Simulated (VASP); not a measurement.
# Timings for AgSbSeS: LDA and r²SCAN

The system is a crystal of composition AgSbSeS. A relaxation of cell and atoms at the r²SCAN-D4 level (4 atoms, 6×6×4 k mesh) needed 24 min in VASP, with 1 MPI rank on an AMD EPYC (Zen 3).

Starting cell: 4 atoms, space group P4/mmm, edges of 3.953, 3.953 and 5.782 Å, angles of 90°, 22.59 Å³ per atom. Relaxations of cell and atoms, run with VASP 6.6.1. Settings: a 6×6×4 k mesh; no spin polarisation. Each run used 1 MPI rank on an AMD EPYC (Zen 3).
- LDA (plane waves to 500 eV with PAW (Ag, S, Sb, Se)): 3.5 min; relaxed volume 20.87 Å³/atom, no gap
- r²SCAN-D4 (plane waves to 550 eV with PAW (Ag, S, Sb, Se)): 24 min; relaxed volume 21.85 Å³/atom, no gap

No ratio is drawn from the two times, since the runs differ in settings. The time of r²SCAN-D4 includes a first relaxation with PBE, which took 3.2 min.

Each step of the r²SCAN-D4 run was launched with `mpirun -np 1 vasp_std > vasp.out`.

Times are wall-clock times, each measured once on a shared host, where other jobs can slow it. The results hold for the settings shown, and need not be converged.
